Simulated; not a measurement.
# The cost of calculations on CH3BSe

CH3BSe has 6 atoms, and is taken here as neutral and with spin multiplicity 1. A run at the CCSD(T)/def2-TZVPP level (152 basis functions) finished in 28 s, on 2 threads of an Arm Neoverse V2. Every run below took under a minute.

Neighbour distances include: C–Se 1.91 Å, B–C 1.38 Å, Se–H 1.47 Å, C–H 1.08 Å. Single points, computed with an electronic-structure code. Settings: def2-TZVPP (152 functions). Each run used 2 threads of an Arm Neoverse V2.

| Method | Energy (hartree) | Correlation energy (hartree) | HOMO–LUMO gap (eV) | Wall time | Notes |
| --- | --- | --- | --- | --- | --- |
| PBE-D4 | −2465.79716 | – | – | 1.6 s |  |
| r²SCAN-D4 | −2466.19710 | – | – | 3.3 s |  |
| B3LYP-D4 | −2466.30425 | – | – | 2.0 s |  |
| PBE0-D4 | −2465.88273 | – | 3.78 | 2.1 s |  |
| ωB97M-V | −2466.08192 | – | – | 7.0 s |  |
| CCSD(T) | −2464.65871 | −0.57505 | – | 28 s | 11 frozen orbitals |

On like hardware and at like settings, r²SCAN-D4 took about 2.1 times as long as PBE-D4, ωB97M-V about 4.5 times and CCSD(T) about 18 times.

The CCSD(T) run was launched with `dft run in.yaml --threads 2 --pin off --events-out ev --progress --plain --max-ram 4352MiB`.

Each time is the wall time of a single run on a host shared with other jobs, which makes it rough. The program was a development build of December 2026, and later builds may differ in speed. Unless noted, its times include a search for a lower state from other starts. The results hold for the settings shown, and need not be converged.
